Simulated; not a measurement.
# C7H10F3InO2 at 11 levels of theory: results, times and hardware

C7H10F3InO2 (SMILES CC1=CC(C(F)(F)F)=[O+][In-]([CH3])([CH3])[O]1) has 23 atoms, and is taken here as neutral and with spin multiplicity 1. A run at the CCSD(T)/def2-TZVPP level (562 basis functions) needed 89 s, on one NVIDIA H100 GPU and 11 threads of an AMD EPYC 7R13 (Zen 3). Every run below took under five minutes.

Neighbour distances include: In–O 2.19 Å, In–C 2.13 Å, C–F 1.33 to 1.34 Å, C–O 1.26 Å. Single points, computed with an electronic-structure code. Settings: core potential. Each one ran with one NVIDIA H100 GPU and 11 threads of an AMD EPYC 7R13 (Zen 3).

| Method | Basis | Energy (hartree) | Correlation energy (hartree) | HOMO–LUMO gap (eV) | Dipole (D) | Wall time | Notes |
| --- | --- | --- | --- | --- | --- | --- | --- |
| BLYP-D4 | def2-TZVPP (562 functions) | −913.06772 | – | 3.18 | – | 2.0 s |  |
| revPBE-D4 | def2-TZVPP (562 functions) | −913.11745 | – | 3.22 | – | 1.9 s |  |
| B97M-V | def2-TZVPP (562 functions) | −913.10527 | – | 3.63 | – | 2.8 s |  |
| r²SCAN-D4 | def2-TZVPP (562 functions) | −912.96997 | – | 3.52 | 2.91 | 2.5 s | also forces |
| BHLYP-D4 | def2-TZVPP (562 functions) | −912.82807 | – | 7.14 | – | 2.3 s |  |
| HSE06-D4 | def2-TZVPP (562 functions) | −912.44891 | – | 4.36 | – | 2.9 s |  |
| PBE0-D4 | def2-TZVPP (562 functions) | −912.48556 | – | 5.13 | – | 2.1 s |  |
| PBE-QIDH | def2-TZVPP (562 functions) | −912.16463 | – | – | – | 3.8 s | 16 frozen orbitals |
| MP2 | def2-QZVPP (1066 functions) | −911.55467 | −3.01775 | – | – | 6.0 s | 16 frozen orbitals |
| RPA@PBE | def2-TZVPP (562 functions) | −912.40807 | −4.07168 | – | – | 3.8 s | 16 frozen orbitals |
| CCSD(T) | def2-TZVPP (562 functions) | −911.29407 | −2.79002 | – | – | 89 s | 16 frozen orbitals |

No ratio to BLYP-D4/def2-TZVPP is drawn for the higher levels, because of different settings or a GPU on a shared host.

The CCSD(T)/def2-TZVPP run was launched with `dft run in.yaml --threads 11 --pin off --events-out ev --progress --plain --max-ram 120832MiB --backend cuda --devices 0, --max-vram 75GiB`.

Times are wall-clock times, each measured once on a shared host, where other jobs can slow it. The program was a development build of December 2026, and later builds may differ in speed. Unless noted, its times include a search for a lower state from other starts. The results hold for the settings shown, and need not be converged.
